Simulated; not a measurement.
Timings for Mo2N6H12: PBE, MP2 and more

Mo2N6H12 has 20 atoms, and is taken here as neutral and with spin multiplicity 3, which need not be its ground state. A run at the MP2/def2-SVP level (206 basis functions) took 51 s, on 4 threads of an Arm Neoverse V2. Every run below took under five minutes.

Neighbour distances: Mo–Mo 2.21 Å, Mo–N 1.96 Å, N–H 1.03 Å. Single points, computed with an electronic-structure code. Settings: unrestricted; no search from other starts; core potential. Each one ran with 4 threads of an Arm Neoverse V2.

Method     Basis                      Energy (hartree)  Correlation energy (hartree)  Wall time  Notes
PBE-D4     def2-TZVP (338 functions)  −472.08744        –                             35 s       started from an earlier run
r²SCAN-D4  def2-TZVP (338 functions)  −472.29275        –                             96 s       started from an earlier run
PBE0-D4    def2-TZVP (338 functions)  −471.98427        –                             75 s
MP2        def2-SVP (206 functions)   −470.21609        −1.78447                      51 s       6 frozen orbitals; also forces

No ratio to PBE-D4/def2-TZVP is drawn for r²SCAN-D4/def2-TZVP, PBE0-D4/def2-TZVP or MP2/def2-SVP, because of different settings or a start from an earlier run. ⟨S²⟩ of the unrestricted determinant reaches 2.75, against 2.00 for a pure spin state.

The MP2/def2-SVP run was launched with:
    dft run in.yaml --threads 4 --pin off --events-out ev --progress --plain --max-ram 8704MiB

Each time is the wall time of a single run on a shared host, where other jobs can slow it. The times of the program are those of a development build of December 2026. The results hold for the settings shown, and need not be converged.
